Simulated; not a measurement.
# The cost of calculations on CGeSi

CGeSi has 3 atoms, and is taken here as neutral and with spin multiplicity 5, which need not be its ground state. A run at the CCSDT(Q)/cc-pVDZ level (59 basis functions) finished in 1.9 min, on 1 thread of an Arm Neoverse V1. Every run below took under five minutes.

Neighbour distances: Ge–Si 2.39 Å, Ge–C 1.98 Å, Si–C 1.74 Å. Single points, run with an electronic-structure code. Settings: cc-pVDZ (59 functions); unrestricted. Each run used 1 thread of an Arm Neoverse V1.

| Method | Energy (hartree) | Correlation energy (hartree) | Wall time | Notes |
| --- | --- | --- | --- | --- |
| PBE | −2403.80557 | – | 13 s |  |
| r²SCAN | −2404.25359 | – | 35 s |  |
| HF | −2401.91606 | – | 8.0 s |  |
| B3LYP | −2404.36580 | – | 4.3 s |  |
| PBE0 | −2403.88022 | – | 5.5 s |  |
| ωB97M-V | −2404.16195 | – | 25 s |  |
| B2PLYP | −2403.72449 | – | 9.0 s | 20 frozen orbitals |
| RPA@PBE | −2402.29928 | −0.43342 | 19 s | 20 frozen orbitals |
| CCSD(T) | −2402.18984 | −0.27378 | 44 s | 20 frozen orbitals |
| CCSDT(Q) | −2402.19551 | −0.27945 | 1.9 min | 20 frozen orbitals |

No ratio to PBE is drawn for the higher levels, because of searches for a lower state. ⟨S²⟩ of the unrestricted determinant reaches 6.36, against 6.00 for a pure spin state. CCSDT(Q) lies 5.67 millihartree below CCSD(T). The T1 diagnostic reaches 0.089, so coupled cluster is less dependable here than usual.

The CCSDT(Q) run was launched with `dft run in.yaml --threads 1 --pin off --events-out ev --progress --plain --max-ram 2393MiB`.

Times are wall-clock times, each measured once on a host shared with other jobs, which makes it rough. The program was a development build of December 2026, and later builds may differ in speed. Unless noted, its times include a search for a lower state from other starts. Results belong to these settings; their convergence is not shown here.
